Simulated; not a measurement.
# The cost of calculations on CH7FNSi

CH7FNSi has 11 atoms, and is taken here as neutral and with spin multiplicity 2. A run at the CCSD(T)/def2-TZVPP level (233 basis functions) took 3.5 min, on 8 threads of an Arm Neoverse V2. Every run below took under five minutes.

Neighbour distances include: Si–N 1.75 Å, C–F 1.38 Å, Si–H 1.48 to 1.49 Å, N–H 1.02 Å. No bond of normal length joins CH3F and SiNH4, which come within 2.63 Å. The geometry need not be a minimum. Single points, run with an electronic-structure code. Settings: unrestricted. Each run used 8 threads of an Arm Neoverse V2.

| Method | Basis | Energy (hartree) | Correlation energy (hartree) | Wall time | Notes |
| --- | --- | --- | --- | --- | --- |
| LDA | def2-TZVPP (233 functions) | −483.73971 | – | 1.1 s |  |
| PBE-D4 | def2-TZVPP (233 functions) | −486.04810 | – | 2.2 s |  |
| B97M-V | def2-TZVPP (233 functions) | −486.30289 | – | 7.0 s |  |
| r²SCAN-D4 | def2-TZVPP (233 functions) | −486.29917 | – | 4.1 s |  |
| HF | STO-3G (31 functions) | −478.79534 | – | 0.10 s |  |
| B3LYP-D4 | def2-TZVPP (233 functions) | −486.46650 | – | 2.7 s |  |
| PBE0-D4 | def2-TZVPP (233 functions) | −486.09005 | – | 2.9 s |  |
| ωB97M-V | def2-TZVPP (233 functions) | −486.31659 | – | 9.5 s |  |
| PBE-QIDH | def2-TZVPP (233 functions) | −485.97465 | – | 4.4 s | 8 frozen orbitals |
| MP2 | def2-QZVPP (451 functions) | −485.63017 | −0.79700 | 22 s | 8 frozen orbitals |
| RPA@PBE | def2-TZVPP (233 functions) | −486.02830 | −1.27221 | 4.2 s | 8 frozen orbitals |
| CCSD(T) | def2-TZVPP (233 functions) | −485.63017 | −0.81538 | 3.5 min | 8 frozen orbitals |

No ratio to PBE-D4/def2-TZVPP is drawn for the higher levels, because of different settings or searches for a lower state.

The CCSD(T)/def2-TZVPP run was launched with `dft run in.yaml --threads 8 --pin off --events-out ev --progress --plain --max-ram 19148MiB`.

Times are wall-clock times, each measured once on a host shared with other jobs, which makes it rough. The times of the program are those of a development build of December 2026. Unless noted, its times include a search for a lower state from other starts. Results belong to these settings; their convergence is not shown here.
